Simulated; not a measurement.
# What PBE and CCSD(T) cost for In2O2

In2O2 has 4 atoms, and is taken here as neutral and with spin multiplicity 3, which need not be its ground state. A run at the CCSD(T)/def2-TZVPP level (162 basis functions) finished in 81 s, on 4 threads of an Arm Neoverse V1, building on an earlier run. Every run below took under five minutes.

Neighbour distances: In–O 2.24 Å. Single points, run with an electronic-structure code. Settings: unrestricted; no search from other starts. Each run used 4 threads of an Arm Neoverse V1.

| Method | Basis | Energy (hartree) | Correlation energy (hartree) | Wall time | Notes |
| --- | --- | --- | --- | --- | --- |
| LDA | def2-TZVP (162 functions) | −529.06723 | – | 2.9 s | core potential; started from an earlier run |
| PBE-D4 | def2-TZVP (162 functions) | −530.62550 | – | 6.0 s | core potential; started from an earlier run |
| r²SCAN-D4 | def2-TZVP (162 functions) | −530.82652 | – | 17 s | core potential; started from an earlier run |
| HF | STO-3G (64 functions) | −11513.40282 | – | 3.5 s |  |
| PBE0-D4 | def2-TZVP (162 functions) | −530.58494 | – | 13 s | core potential; started from an earlier run |
| ωB97M-V | def2-TZVP (162 functions) | −530.59667 | – | 36 s | core potential; started from an earlier run |
| MP2 | def2-TZVP (162 functions) | −529.13452 | −0.92566 | 7.0 s | 10 frozen orbitals; core potential; started from an earlier run |
| CCSD(T) | def2-TZVPP (162 functions) | −529.18714 | −0.97828 | 81 s | 10 frozen orbitals; core potential; started from an earlier run |

No ratio to PBE-D4/def2-TZVP is drawn for the higher levels, because of different settings or a start from an earlier run.

The CCSD(T)/def2-TZVPP run was launched with `dft run in.yaml --threads 4 --pin off --events-out ev --progress --plain --max-ram 4787MiB`.

Each time is the wall time of a single run on a host shared with other jobs, which makes it rough. The times of the program are those of a development build of December 2026. The results hold for the settings shown, and need not be converged.
